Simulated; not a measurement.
# Timings for LiCl: PBE, HSE06 and more

The system is a crystal of composition LiCl. A run at the HSE06 level (6 atoms, 6×6×2 k mesh) finished in 4.5 min, on 1 thread of an AMD EPYC 9R45 (Zen 5). Every run below took under five minutes.

Cell: 6 atoms, space group P6_422, edges of 3.769, 3.769 and 9.252 Å, angles of 90°, 90° and 120°, 18.97 Å³ per atom. Single points, run with an electronic-structure code. Settings: no spin polarisation. Hardware for each run: 1 thread of an AMD EPYC 9R45 (Zen 5).

| Method | Basis | k mesh | Gap (eV) | Pressure (GPa) | Wall time | Notes |
| --- | --- | --- | --- | --- | --- | --- |
| PBE | PAW, 420 eV | 6×6×4 | 5.70 | – | 2.6 s | started from an earlier run; also bands on a path |
| r²SCAN | PAW, 500 eV | 6×6×4 | 6.45 | – | 4.7 s | started from an earlier run; also analysis of states |
| HSE06 | PAW, 420 eV | 6×6×2 | 7.05 | −0.5 | 4.5 min | also forces, stress, bands on a path, DOS, populations and fields on a grid |

No ratio to PBE is drawn for r²SCAN or HSE06, since the runs differ in settings.

The HSE06 run was launched with `dft run input.yaml --threads 1 --pin off --max-ram 2560MiB --backend cpu --events-out ev --progress --plain --runs-dir out`.

Each time is the wall time of a single run on a shared host, where other jobs can slow it. The program was a development build of December 2026, and later builds may differ in speed. Gaps are read on the k mesh, which can miss the band edges. The results hold for the settings shown, and need not be converged.
